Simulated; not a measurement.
# How long does CCSDT(Q) take for CH4GeN?

CH4GeN has 7 atoms, and is taken here as neutral and with spin multiplicity 2. A run at the CCSDT(Q)/cc-pVDZ level (75 basis functions) took 23 s, on one NVIDIA H100 GPU and 2 threads of an AMD EPYC 7R13 (Zen 3).

Neighbour distances: C–N 1.16 Å, Ge–H 1.53 to 1.83 Å. No bond of normal length joins GeH4 and CN, which come within 1.48 Å. The geometry need not be a minimum. Single points, computed with an electronic-structure code. Settings: cc-pVDZ (75 functions).

| Method | Energy (hartree) | Correlation energy (hartree) | Dipole (D) | Wall time | Hardware | Notes |
| --- | --- | --- | --- | --- | --- | --- |
| BLYP | −2172.12823 | – | – | 1.8 s | 1 thread, AMD EPYC 7R13 (Zen 3) | unrestricted |
| PBE | −2171.66796 | – | – | 1.8 s | 1 thread, AMD EPYC 7R13 (Zen 3) | unrestricted |
| r²SCAN | −2172.03565 | – | 4.50 | 5.5 s | 1 thread, AMD EPYC 7R13 (Zen 3) | unrestricted; also forces |
| HF | −2169.85686 | – | – | 1.8 s | 1 thread, AMD EPYC 7R13 (Zen 3) | unrestricted |
| B3LYP | −2172.15195 | – | – | 2.9 s | 1 thread, AMD EPYC 7R13 (Zen 3) | unrestricted |
| PBE0 | −2171.72147 | – | 4.72 | 3.4 s | 1 thread, AMD EPYC 7R13 (Zen 3) | unrestricted; also forces |
| ωB97M-V | −2171.93455 | – | 4.87 | 12 s | 1 thread, AMD EPYC 7R13 (Zen 3) | unrestricted; also forces |
| B2PLYP | −2171.58343 | – | – | 3.7 s | 1 thread, AMD EPYC 7R13 (Zen 3) | 16 frozen orbitals; unrestricted |
| RPA@PBE | −2170.47196 | −0.66572 | – | 3.2 s | 1 thread, AMD EPYC 7R13 (Zen 3) | 16 frozen orbitals; unrestricted |
| SC-NEVPT2(3,3) | −2170.24104 | – | – | 6.5 s | 1 thread, AMD EPYC 7R13 (Zen 3) | frozen core; restricted open-shell |
| CCSD(T) | −2170.29201 | −0.44686 | – | 28 s | 1 thread, AMD EPYC 7R13 (Zen 3) | 16 frozen orbitals; restricted open-shell; also forces |
| CCSDT(Q) | −2170.29468 | −0.43782 | – | 23 s | 1 × NVIDIA H100 + 2 threads, AMD EPYC 7R13 (Zen 3) | 16 frozen orbitals; unrestricted |

No ratio to PBE is drawn for the higher levels, because of different hardware or settings or searches for a lower state. ⟨S²⟩ of the unrestricted determinant reaches 0.98, against 0.75 for a pure spin state.

The CCSDT(Q) run was launched with `dft run in.yaml --threads 2 --pin off --events-out ev --progress --plain --max-ram 23808MiB --backend cuda --devices 0, --max-vram 18GiB`.

Times are wall-clock times, each measured once on a shared host, where other jobs can slow it. Other jobs may have used the GPU too. The program was a development build of December 2026, and later builds may differ in speed. Unless noted, its times include a search for a lower state from other starts. The results hold for the settings shown, and need not be converged.
